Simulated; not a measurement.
What HF and r²SCAN cost for CH6BGa

CH6BGa has 9 atoms, and is taken here as neutral and with spin multiplicity 1. A run at the r²SCAN-D4/def2-SVP level (90 basis functions) finished in 1.6 s, on 2 threads of an Arm Neoverse V1. Every run below took under ten seconds.

Neighbour distances: B–C 1.63 Å, C–H 1.09 to 1.11 Å, B–H 1.18 to 1.28 Å. No bond of normal length joins CH6B and Ga, which come within 2.25 Å. Single points, run with an electronic-structure code. Each one ran with 2 threads of an Arm Neoverse V1.

Method     Basis                    Energy (hartree)  Wall time  Notes
r²SCAN-D4  def2-SVP (90 functions)  −1991.03989       1.6 s      no search from other starts
HF         STO-3G (34 functions)    −1966.02088       0.62 s

No ratio is drawn from the two times, since the runs differ in settings.

The r²SCAN-D4/def2-SVP run was launched with:
    dft run input.yaml --threads 2 --pin off --max-ram 4350MiB --events-out events.jsonl --progress --plain --runs-dir runs

Times are wall-clock times, each measured once on a shared host, where other jobs can slow it. The program was a development build of December 2026, and later builds may differ in speed. Unless noted, its times include a search for a lower state from other starts. Results belong to these settings; their convergence is not shown here.
